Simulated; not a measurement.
# AlSiNHO: results and run times by method

AlSiNHO (SMILES [N]1[AlH-]2[O][Si+]12) has 5 atoms, and is taken here as neutral and with spin multiplicity 2. A run at the r²SCAN-D4/def2-SVP level (69 basis functions) finished in 6.3 s, on 1 thread of an Intel Xeon at 2.5 GHz (Skylake/Cascade Lake).

Neighbour distances include: Al–Si 2.38 Å, Si–O 1.63 Å, Al–O 1.82 Å, Si–N 1.71 Å. Single points, computed with an electronic-structure code. Settings: unrestricted. Each run used 1 thread of an Intel Xeon at 2.5 GHz (Skylake/Cascade Lake).
- r²SCAN-D4 (def2-SVP, 69 functions; no search from other starts): 6.3 s; energy −662.10776 hartree
- HF (STO-3G, 29 functions): 4.5 s; energy −652.74937 hartree

No ratio is drawn from the two times, since the runs differ in settings.

The r²SCAN-D4/def2-SVP run was launched with `dft run input.yaml --threads 1 --pin off --max-ram 2610MiB --events-out events.jsonl --progress --plain --runs-dir runs`.

Times are wall-clock times, each measured once on a shared host, where other jobs can slow it. The program was a development build of December 2026, and later builds may differ in speed. Unless noted, its times include a search for a lower state from other starts. Results belong to these settings; their convergence is not shown here.
